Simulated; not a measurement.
# What PBE and CCSD(T) cost for C3HSe

C3HSe (SMILES C#C[C-]=[Se]) has 5 atoms, and is taken here with a charge of −1 and with spin multiplicity 1. A run at the CCSD(T)/def2-TZVPPD level (185 basis functions) took 2.2 min, on 2 threads of an Intel Xeon Platinum 8259CL (Cascade Lake). Every run below took under five minutes.

Neighbour distances: C–Se 1.76 Å, C–C 1.26 to 1.33 Å, C–H 1.11 Å. Single points, computed with an electronic-structure code. Settings: def2-TZVPPD (185 functions). Hardware for each run: 2 threads of an Intel Xeon Platinum 8259CL (Cascade Lake).
- PBE-D4: 5.5 s; energy −2515.93347 hartree
- r²SCAN-D4: 8.5 s; energy −2516.35213 hartree
- B3LYP-D4: 6.0 s; energy −2516.47860 hartree
- PBE0-D4: 7.0 s; energy −2516.00301 hartree, HOMO–LUMO gap 2.28 eV
- ωB97M-V: 41 s; energy −2516.24948 hartree
- CCSD(T) (12 frozen orbitals): 2.2 min; energy −2514.73467 hartree, correlation energy −0.77374 hartree

With matching settings and hardware, ωB97M-V took about 4.8 times as long as r²SCAN-D4, and CCSD(T) about 15 times.

The CCSD(T) run was launched with `dft run in.yaml --threads 2 --pin off --events-out ev --progress --plain --max-ram 4352MiB`.

Each time is the wall time of a single run on a shared host, where other jobs can slow it. The times of the program are those of a development build of December 2026. Unless noted, its times include a search for a lower state from other starts. The results hold for the settings shown, and need not be converged.
